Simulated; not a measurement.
# How long does PBE0 take for Ga2H2O2I4?

Ga2H2O2I4 has 10 atoms, and is taken here with a charge of +1 and with spin multiplicity 2. A run at the PBE0-D4/def2-TZVP level (370 basis functions) took 7.5 s, on one NVIDIA H100 GPU and 2 threads of an AMD EPYC 7R13 (Zen 3), building on an earlier run.

Neighbour distances include: I–I 3.42 Å, Ga–I 2.45 to 2.60 Å, Ga–Ga 2.96 Å, Ga–O 1.94 Å. Single points, computed with an electronic-structure code. Settings: def2-TZVP (370 functions); unrestricted; no search from other starts; core potential; started from an earlier run. Hardware for each run: one NVIDIA H100 GPU and 2 threads of an AMD EPYC 7R13 (Zen 3).

| Method | Energy (hartree) | Wall time |
| --- | --- | --- |
| PBE-D4 | −5191.54519 | 6.0 s |
| PBE0-D4 | −5191.71946 | 7.5 s |

No ratio is drawn from the two times, because of a start from an earlier run.

The PBE0-D4 run was launched with `dft run in.yaml --threads 2 --pin off --events-out ev --progress --plain --max-ram 22528MiB --backend cuda --devices 0, --max-vram 18GiB`.

Times are wall-clock times, each measured once on a host shared with other jobs, which makes it rough. Other jobs may have used the GPU too. The program was a development build of December 2026, and later builds may differ in speed. Results belong to these settings; their convergence is not shown here.
